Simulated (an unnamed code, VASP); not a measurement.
Li8Br7Cl at 2 levels of theory: results, times and hardware

The system is a periodic cell of composition Li8Br7Cl. A run at the HSE06 level (64 atoms, 1×1×1 k mesh) needed 3.8 min in VASP, on one NVIDIA H100 GPU and 1 MPI rank on an Intel Xeon Platinum 8481C (Sapphire Rapids).

Cell: 64 atoms, edges of 10.745 Å, angles of 90°, 19.38 Å³ per atom. Single point with forces, stress and fields on a grid, run with VASP 6.6.1. Settings: plane waves to 520 eV with PAW (Br, Cl, Li_sv); a 1×1×1 k mesh; no spin polarisation. HSE06 (PRECFOCK = Fast) took 3.8 min on one NVIDIA H100 GPU and 1 MPI rank on an Intel Xeon Platinum 8481C (Sapphire Rapids). Result: gap 6.45 eV, largest force 0.122 eV/Å.

The time of HSE06 includes a first step with PBE, which took 50 s.

Starting cell: 64 atoms, space group P1, edges of 10.740 Å, angles of 90°, 19.36 Å³ per atom. Relaxation of the atoms and part of the cell, run with the unnamed code. Further output: populations. Settings: plane waves to 420 eV with PAW; a 1×1×1 shifted k mesh; no spin polarisation; symmetry off; PBEsol. Result: relaxed volume 19.38 Å³/atom, gap 5.60 eV.

Each step of the HSE06 run was launched with:
    mpirun -np 1 vasp_gam > vasp.out

Times are wall-clock times, each measured once on a shared host, where other jobs can slow it. The unnamed code was a development build of December 2026. Gaps are read on the k mesh, which can miss the band edges. Results belong to these settings; their convergence is not shown here.
